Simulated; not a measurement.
# How long does r²SCAN take for Zn3Sb?

The system is a crystal of composition Zn3Sb. A relaxation of cell and atoms at the r²SCAN level (8 atoms, 3×3×4 k mesh) finished in 65 s, on 1 thread of an Arm Neoverse V2.

Starting cell: 8 atoms, space group P6_3/mmc, edges of 5.892, 5.892 and 4.729 Å, angles of 90°, 90° and 120°, 17.77 Å³ per atom. Relaxations of cell and atoms, run with an electronic-structure code. Settings: a 3×3×4 k mesh; no spin polarisation. Each one ran with 1 thread of an Arm Neoverse V2.

| Method | Basis | Relaxed volume (Å³/atom) | Gap (eV) | Wall time |
| --- | --- | --- | --- | --- |
| PBE | PAW, 420 eV | 19.00 | none | 28 s |
| r²SCAN | PAW, 500 eV | 18.33 | none | 65 s |

No ratio is drawn from the two times, since the runs differ in settings.

The r²SCAN run was launched with `dft run input.yaml --threads 1 --pin off --max-ram 2560MiB --backend cpu --events-out ev --progress --plain --runs-dir out`.

Each time is the wall time of a single run on a shared host, where other jobs can slow it. The times of the program are those of a development build of December 2026. The results hold for the settings shown, and need not be converged.
